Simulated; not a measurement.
# What PBE and CCSD(T) cost for CHFNSi

CHFNSi (SMILES N#C[SiH]F) has 5 atoms, and is taken here as neutral and with spin multiplicity 4, which need not be its ground state. A run at the CCSD(T)/aug-cc-pVDZ level (105 basis functions) finished in 4.3 min, on 1 thread of an Arm Neoverse V1. Every run below took under five minutes.

Neighbour distances: Si–F 1.59 Å, Si–C 1.84 Å, C–N 1.15 Å, Si–H 1.48 Å. Single points, computed with an electronic-structure code. Settings: aug-cc-pVDZ (105 functions); unrestricted. Hardware for each run: 1 thread of an Arm Neoverse V1.

| Method | Energy (hartree) | Correlation energy (hartree) | Wall time | Notes |
| --- | --- | --- | --- | --- |
| PBE | −482.23234 | – | 29 s |  |
| revPBE | −482.47179 | – | 32 s |  |
| r²SCAN | −482.47558 | – | 67 s |  |
| HF | −481.13252 | – | 21 s |  |
| B3LYP | −482.60565 | – | 43 s |  |
| PBE0 | −482.26415 | – | 36 s |  |
| MP2 | −481.63054 | −0.49802 | 51 s | 8 frozen orbitals |
| CCSD(T) | −481.68886 | −0.55634 | 4.3 min | 8 frozen orbitals |

No ratio to PBE is drawn for the higher levels, because of different settings or searches for a lower state. MP2 gives 90 % of the correlation energy of CCSD(T).

The CCSD(T) run was launched with `dft run job.yaml --threads 1 --pin off --max-ram 2610MiB --events-out events.jsonl --progress --plain --runs-dir runs`.

Each time is the wall time of a single run on a shared host, where other jobs can slow it. The times of the program are those of a development build of December 2026. Unless noted, its times include a search for a lower state from other starts. The results hold for the settings shown, and need not be converged.
